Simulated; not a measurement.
# The cost of calculations on Cr3Rh

The system is a crystal of composition Cr3Rh. A run at the r²SCAN level (8 atoms, 4×4×4 k mesh) finished in 64 s, on 1 thread of an Arm Neoverse V1. Every run below took under five minutes.

Cell: 8 atoms, space group Pm-3n, edges of 4.638 Å, angles of 90°, 12.47 Å³ per atom. Single points with forces and stress, computed with an electronic-structure code.
- PBE (plane waves to 420 eV with PAW; 8×8×8 mesh; no spin polarisation; also analysis of states): 2.8 min on 2 threads of an Arm Neoverse N1; no gap, pressure −1.6 GPa
- r²SCAN (plane waves to 500 eV with PAW; 4×4×4 mesh; spin-polarised; also populations): 64 s on 1 thread of an Arm Neoverse V1; no gap, pressure −2.4 GPa, net moment 6.26 μB

No cost ratio is given, since the runs differ in hardware and settings.

The r²SCAN run was launched with `dft run input.yaml --threads 1 --pin off --max-ram 2560MiB --backend cpu --events-out ev --progress --plain --runs-dir out`.

Each time is the wall time of a single run on a shared host, where other jobs can slow it. The times of the program are those of a development build of December 2026. Some runs may not have reached the lowest state. The results hold for the settings shown, and need not be converged.
